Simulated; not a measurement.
# How long does CCSD(T) take for BBrClF?

BBrClF (SMILES FB(Cl)Br) has 4 atoms, and is taken here as neutral and with spin multiplicity 1. A run at the CCSD(T)/aug-cc-pVDZ level (109 basis functions) needed 68 s, on 1 thread of an Arm Neoverse V2. Every run below took under five minutes.

Neighbour distances: B–Br 1.90 Å, B–Cl 1.74 Å, B–F 1.31 Å. Single points, run with an electronic-structure code. Each run used 1 thread of an Arm Neoverse V2.

| Method | Basis | Energy (hartree) | Correlation energy (hartree) | HOMO–LUMO gap (eV) | Wall time | Notes |
| --- | --- | --- | --- | --- | --- | --- |
| PBE | aug-cc-pVDZ (109 functions) | −3158.46966 | – | 5.31 | 12 s |  |
| revPBE | aug-cc-pVDZ (109 functions) | −3158.82843 | – | 5.37 | 11 s |  |
| r²SCAN | aug-cc-pVDZ (109 functions) | −3159.07610 | – | 6.00 | 24 s |  |
| HF | aug-cc-pVDZ (109 functions) | −3156.16783 | – | 13.19 | 6.9 s |  |
| B3LYP | 6-31G* (84 functions) | −3158.90422 | – | 7.33 | 7.8 s |  |
| MP2 | aug-cc-pVDZ (109 functions) | −3156.73524 | −0.56741 | – | 8.4 s | 16 frozen orbitals |
| CCSD(T) | aug-cc-pVDZ (109 functions) | −3156.77477 | −0.60693 | – | 68 s | 16 frozen orbitals |

With matching settings and hardware, MP2/aug-cc-pVDZ took about 0.72 times as long as PBE/aug-cc-pVDZ. A ratio under one can come from fewer iterations or a quieter host. No ratio to PBE/aug-cc-pVDZ is drawn for r²SCAN/aug-cc-pVDZ, B3LYP/6-31G* or CCSD(T)/aug-cc-pVDZ, since the runs differ in settings. MP2/aug-cc-pVDZ gives 93 % of the correlation energy of CCSD(T)/aug-cc-pVDZ.

The CCSD(T)/aug-cc-pVDZ run was launched with `dft run run.yaml --threads 1 --pin off --max-ram 2610MiB --events-out events.jsonl --progress --plain --runs-dir runs`.

Each time is the wall time of a single run on a shared host, where other jobs can slow it. The program was a development build of December 2026, and later builds may differ in speed. Unless noted, its times include a search for a lower state from other starts. Results belong to these settings; their convergence is not shown here.
